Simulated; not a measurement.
# Timings for AgAl32P32: r²SCAN and HSE06

The system is a supercell of composition AgAl32P32. A run at the HSE06 level (65 atoms, 1×1×1 shifted k mesh) needed 40 s, on one NVIDIA GB300 GPU and 8 threads of an Arm Neoverse V2. Every run below took under a minute.

Cell: 65 atoms, edges of 10.940 Å, angles of 90°, 20.14 Å³ per atom. Single points with forces, populations and analysis of states, computed with an electronic-structure code. Settings: a 1×1×1 shifted k mesh; spin-polarised; symmetry off. Hardware for each run: one NVIDIA GB300 GPU and 8 threads of an Arm Neoverse V2.
- r²SCAN (plane waves to 500 eV with PAW): 10 s; gap 0.15 eV, largest force 0.056 eV/Å, net moment 1.00 μB
- HSE06 (plane waves to 420 eV with PAW): 40 s; largest force 0.086 eV/Å

No ratio is drawn from the two times, since the runs differ in settings. At one k point in this cell, the results of HSE06 may be off.

The HSE06 run was launched with `dft run in.yaml --threads 8 --pin off --max-ram 118750MiB --runs-dir r --events-out ev --progress --plain --backend cuda --devices 0,`.

Each time is the wall time of a single run on a host shared with other jobs, which makes it rough. Other jobs may have used the GPU too. The program was a development build of December 2026, and later builds may differ in speed. With spin, its times can include a search for a lower state. Gaps lie between the cell's highest filled and lowest empty level on the k mesh. The results hold for the settings shown, and need not be converged.
